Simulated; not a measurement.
CH4ClMoNO2 at 11 levels of theory: results, times and hardware

CH4ClMoNO2 (SMILES C[N]=[Mo](=[O])([OH])[Cl]) has 10 atoms, and is taken here as neutral and with spin multiplicity 1. A run at the CCSD(T)/def2-TZVPP level (278 basis functions) finished in 6.8 min, on 8 threads of an Arm Neoverse V1.

Neighbour distances include: Mo–Cl 2.28 Å, Mo–O 1.67 to 1.89 Å, Mo–N 1.72 Å, C–N 1.42 Å. Single points, computed with an electronic-structure code. Settings: core potential. Hardware for each run: 8 threads of an Arm Neoverse V1.

Method     Basis                       Energy (hartree)  Correlation energy (hartree)  HOMO–LUMO gap (eV)  Dipole (D)  Wall time  Notes
LDA        def2-TZVPP (278 functions)  −770.95683        –                             3.68                –           1.2 s
revPBE-D4  def2-TZVPP (278 functions)  −774.36354        –                             3.75                –           1.9 s
B97M-V     def2-TZVPP (278 functions)  −774.25264        –                             4.14                –           8.5 s
r²SCAN-D4  def2-TZVPP (278 functions)  −774.31569        –                             4.04                1.90        4.6 s      also forces
HSE06-D4   def2-TZVPP (278 functions)  −773.96156        –                             5.03                –           3.2 s
PBE0-D4    def2-TZVPP (278 functions)  −773.98126        –                             5.80                –           3.0 s
ωB97X-V    def2-TZVPP (278 functions)  −774.20458        –                             10.23               –           7.0 s
PBE-QIDH   def2-TZVPP (278 functions)  −773.79995        –                             –                   –           6.0 s      9 frozen orbitals
MP2        def2-QZVPP (499 functions)  −773.43888        −1.81054                      –                   –           20 s       9 frozen orbitals
RPA@PBE    def2-TZVPP (278 functions)  −773.92613        −2.42300                      –                   –           6.0 s      9 frozen orbitals
CCSD(T)    def2-TZVPP (278 functions)  −773.30791        −1.70910                      –                   –           6.8 min    9 frozen orbitals

At the same numerical settings on the same kind of machine, PBE-QIDH/def2-TZVPP took about 4.8 times as long as LDA/def2-TZVPP, RPA@PBE/def2-TZVPP about 4.8 times and CCSD(T)/def2-TZVPP about 320 times. No ratio to LDA/def2-TZVPP is drawn for r²SCAN-D4/def2-TZVPP or MP2/def2-QZVPP, since the runs differ in settings.

The CCSD(T)/def2-TZVPP run was launched with:
    dft run in.yaml --threads 8 --pin off --events-out ev --progress --plain --max-ram 18278MiB

Each time is the wall time of a single run on a shared host, where other jobs can slow it. The program was a development build of December 2026, and later builds may differ in speed. Unless noted, its times include a search for a lower state from other starts. Results belong to these settings; their convergence is not shown here.
